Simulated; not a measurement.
# CH3BS: results and run times by method

CH3BS has 6 atoms, and is taken here as neutral and with spin multiplicity 1. A run at the CCSD(T)/def2-TZVPP level (146 basis functions) took 18 s, on 2 threads of an Arm Neoverse N1.

Neighbour distances: C–S 1.68 Å, B–C 1.48 Å, S–H 1.36 Å, C–H 1.08 Å. Single points, computed with an electronic-structure code. Settings: def2-TZVPP (146 functions). Hardware for each run: 2 threads of an Arm Neoverse N1.

| Method | Energy (hartree) | Correlation energy (hartree) | HOMO–LUMO gap (eV) | Wall time | Notes |
| --- | --- | --- | --- | --- | --- |
| PBE-D4 | −462.53469 | – | – | 2.0 s |  |
| r²SCAN-D4 | −462.72635 | – | – | 4.0 s |  |
| B3LYP-D4 | −462.83006 | – | – | 2.6 s |  |
| PBE0-D4 | −462.57484 | – | 3.90 | 2.6 s |  |
| ωB97M-V | −462.74304 | – | – | 8.0 s |  |
| CCSD(T) | −462.16766 | −0.49052 | – | 18 s | 7 frozen orbitals |

At the same numerical settings on the same kind of machine, r²SCAN-D4 took about 2.0 times as long as PBE-D4, ωB97M-V about 4.0 times and CCSD(T) about 9.0 times.

The CCSD(T) run was launched with `dft run in.yaml --threads 2 --pin off --events-out ev --progress --plain --max-ram 4352MiB`.

Times are wall-clock times, each measured once on a host shared with other jobs, which makes it rough. The program was a development build of December 2026, and later builds may differ in speed. Unless noted, its times include a search for a lower state from other starts. The results hold for the settings shown, and need not be converged.
